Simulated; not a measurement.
Ca3O3 at 6 levels of theory: results, times and hardware

Ca3O3 has 6 atoms, and is taken here as neutral and with spin multiplicity 1. A run at the CCSD(T)/def2-TZVPP level (201 basis functions) finished in 2.6 min, on 4 threads of an Arm Neoverse V2, building on an earlier run. Every run below took under five minutes.

Neighbour distances: Ca–Ca 3.06 to 4.06 Å, Ca–O 2.05 to 2.19 Å, O–O 1.52 Å. Single points, run with an electronic-structure code. Settings: no search from other starts; started from an earlier run. Each one ran with 4 threads of an Arm Neoverse V2.

Method     Basis                       Energy (hartree)  Correlation energy (hartree)  HOMO–LUMO gap (eV)  Dipole (D)  Wall time  Notes
PBE-D4     def2-TZVP (201 functions)   −2257.80074       –                             0.78                2.85        3.3 s      also forces
revPBE-D4  def2-TZVP (201 functions)   −2258.31072       –                             0.77                –           2.6 s
r²SCAN-D4  def2-TZVP (201 functions)   −2258.46500       –                             1.01                –           6.0 s
HSE06-D4   def2-TZVP (201 functions)   −2257.86681       –                             0.98                –           4.1 s
PBE0-D4    def2-TZVP (201 functions)   −2257.90073       –                             1.59                –           5.5 s
CCSD(T)    def2-TZVPP (201 functions)  −2256.49614       −1.44413                      –                   –           2.6 min    18 frozen orbitals

No ratio to PBE-D4/def2-TZVP is drawn for the higher levels, since the runs differ in settings.

The CCSD(T)/def2-TZVPP run was launched with:
    dft run in.yaml --threads 4 --pin off --events-out ev --progress --plain --max-ram 4787MiB

Each time is the wall time of a single run on a host shared with other jobs, which makes it rough. The times of the program are those of a development build of December 2026. Results belong to these settings; their convergence is not shown here.
